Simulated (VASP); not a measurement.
# NiH2O2: results and run times by method

The system is a crystal of composition NiH2O2. A run at the r²SCAN level (5 atoms, 9×9×6 k mesh) finished in 3.0 min in VASP, with 1 MPI rank on an Intel Xeon 6975P-C (Granite Rapids). Every run below took under five minutes.

Cell: 5 atoms, space group P3m1, edges of 3.341, 3.341 and 4.396 Å, angles of 90°, 90° and 120°, 8.50 Å³ per atom. Single points with forces, stress and populations, computed with VASP 6.6.1. Settings: a 9×9×6 k mesh; spin-polarised.

| Method | Basis | Gap (eV) | Pressure (GPa) | Largest force (eV/Å) | Net moment (μB) | Wall time | Hardware | Notes |
| --- | --- | --- | --- | --- | --- | --- | --- | --- |
| LDA | PAW (H_GW, Ni_GW, O_GW), 550 eV | 0.27 | −8.7 | 0.922 | 2.00 | 63 s | 1 MPI rank, Intel Xeon 6975P-C (Granite Rapids) |  |
| PBE | PAW (H, Ni, O), 600 eV | 0.81 | 0.7 | 0.078 | 2.00 | 2.8 min | 1 MPI rank, Intel Xeon Platinum 8375C (Ice Lake) |  |
| r²SCAN | PAW (H, Ni, O), 520 eV | – | −5.8 | 1.104 | 0.00 | 3.0 min | 1 MPI rank, Intel Xeon 6975P-C (Granite Rapids) | total moment held |

No ratio to PBE is drawn for r²SCAN, since the runs differ in hardware and settings.

The r²SCAN run was launched with `mpirun -np 1 vasp_std > vasp.out`.

Times are wall-clock times, each measured once on a host shared with other jobs, which makes it rough. Gaps are read on the k mesh, which can miss the band edges. Results belong to these settings; their convergence is not shown here.
